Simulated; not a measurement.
# Timings for AlGeH4F: LDA, CCSD(T) and more

AlGeH4F (SMILES [F][GeH2][AlH2]) has 7 atoms, and is taken here as neutral and with spin multiplicity 1. A run at the CCSD(T)/def2-TZVPP level (177 basis functions) needed 51 s, on 2 threads of an Arm Neoverse V1. Every run below took under a minute.

Neighbour distances: Al–Ge 2.49 Å, Ge–F 1.76 Å, Ge–H 1.55 Å, Al–H 1.58 to 1.59 Å. Single points, run with an electronic-structure code. Hardware for each run: 2 threads of an Arm Neoverse V1.

| Method | Basis | Energy (hartree) | Correlation energy (hartree) | HOMO–LUMO gap (eV) | Dipole (D) | Wall time | Notes |
| --- | --- | --- | --- | --- | --- | --- | --- |
| LDA | def2-TZVPP (177 functions) | −2416.85525 | – | 3.40 | – | 1.1 s |  |
| revPBE-D4 | def2-TZVPP (177 functions) | −2421.50681 | – | 3.59 | – | 1.9 s |  |
| B97M-V | def2-TZVPP (177 functions) | −2421.26967 | – | 3.96 | – | 9.0 s |  |
| r²SCAN-D4 | def2-TZVPP (177 functions) | −2421.66555 | – | 4.07 | 2.31 | 4.7 s | also forces |
| BHLYP-D4 | def2-TZVPP (177 functions) | −2421.69668 | – | 7.25 | – | 2.8 s |  |
| HSE06-D4 | def2-TZVPP (177 functions) | −2421.26118 | – | 4.67 | – | 3.2 s |  |
| PBE0-D4 | def2-TZVPP (177 functions) | −2421.27151 | – | 5.43 | – | 2.4 s |  |
| PBE-QIDH | def2-TZVPP (177 functions) | −2420.84116 | – | – | – | 4.8 s | 15 frozen orbitals |
| MP2 | def2-QZVPP (336 functions) | −2420.06223 | −0.88242 | – | – | 16 s | 15 frozen orbitals |
| RPA@PBE | def2-TZVPP (177 functions) | −2420.03704 | −0.97110 | – | – | 4.1 s | 15 frozen orbitals |
| CCSD(T) | def2-TZVPP (177 functions) | −2419.75888 | −0.63359 | – | – | 51 s | 15 frozen orbitals |

With matching settings and hardware, PBE-QIDH/def2-TZVPP took about 4.3 times as long as LDA/def2-TZVPP, RPA@PBE/def2-TZVPP about 3.7 times and CCSD(T)/def2-TZVPP about 46 times. No ratio to LDA/def2-TZVPP is drawn for r²SCAN-D4/def2-TZVPP or MP2/def2-QZVPP, since the runs differ in settings.

The CCSD(T)/def2-TZVPP run was launched with `dft run in.yaml --threads 2 --pin off --events-out ev --progress --plain --max-ram 4352MiB`.

Each time is the wall time of a single run on a shared host, where other jobs can slow it. The times of the program are those of a development build of December 2026. Unless noted, its times include a search for a lower state from other starts. The results hold for the settings shown, and need not be converged.
